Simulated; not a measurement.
CF2GaN at 8 levels of theory: results, times and hardware

CF2GaN has 5 atoms, and is taken here with a charge of +1 and with spin multiplicity 2. A run at the CCSD(T)/def2-TZVPP level (172 basis functions) took 6.0 s, on one NVIDIA H100 GPU and 2 threads of an AMD EPYC 7R13 (Zen 3). Every run below took under five minutes.

Neighbour distances: Ga–F 1.73 Å, Ga–C 1.90 Å, C–N 1.15 Å. Single points, computed with an electronic-structure code. Settings: unrestricted.

Method     Basis                       Energy (hartree)  Correlation energy (hartree)  Wall time  Hardware                                            Notes
PBE-D4     def2-TZVPP (172 functions)  −2216.54605       –                             17 s       2 threads, AMD EPYC 7R13 (Zen 3)
r²SCAN-D4  def2-TZVPP (172 functions)  −2216.97751       –                             67 s       2 threads, AMD EPYC 7R13 (Zen 3)
B3LYP-D4   def2-TZVPP (172 functions)  −2217.15760       –                             83 s       2 threads, AMD EPYC 7R13 (Zen 3)
PBE0-D4    def2-TZVPP (172 functions)  −2216.54938       –                             81 s       2 threads, AMD EPYC 7R13 (Zen 3)
ωB97M-V    def2-TZVPP (172 functions)  −2216.92904       –                             64 s       2 threads, AMD EPYC 7R13 (Zen 3)
B2PLYP     def2-TZVPP (172 functions)  −2216.56386       –                             41 s       2 threads, AMD EPYC 7R13 (Zen 3)                    13 frozen orbitals
MP2        def2-QZVPP (317 functions)  −2215.55235       −1.28494                      11 s       1 × NVIDIA H100 + 2 threads, AMD EPYC 7R13 (Zen 3)  13 frozen orbitals
CCSD(T)    def2-TZVPP (172 functions)  −2215.23215       −1.01941                      6.0 s      1 × NVIDIA H100 + 2 threads, AMD EPYC 7R13 (Zen 3)  13 frozen orbitals

No ratio to PBE-D4/def2-TZVPP is drawn for the higher levels, because of different hardware or settings or searches for a lower state.

The CCSD(T)/def2-TZVPP run was launched with:
    dft run in.yaml --threads 2 --pin off --events-out ev --progress --plain --max-ram 20480MiB --backend cuda --devices 0, --max-vram 18GiB

Times are wall-clock times, each measured once on a host shared with other jobs, which makes it rough. Other jobs may have used the GPU too. The times of the program are those of a development build of December 2026. Unless noted, its times include a search for a lower state from other starts. Results belong to these settings; their convergence is not shown here.
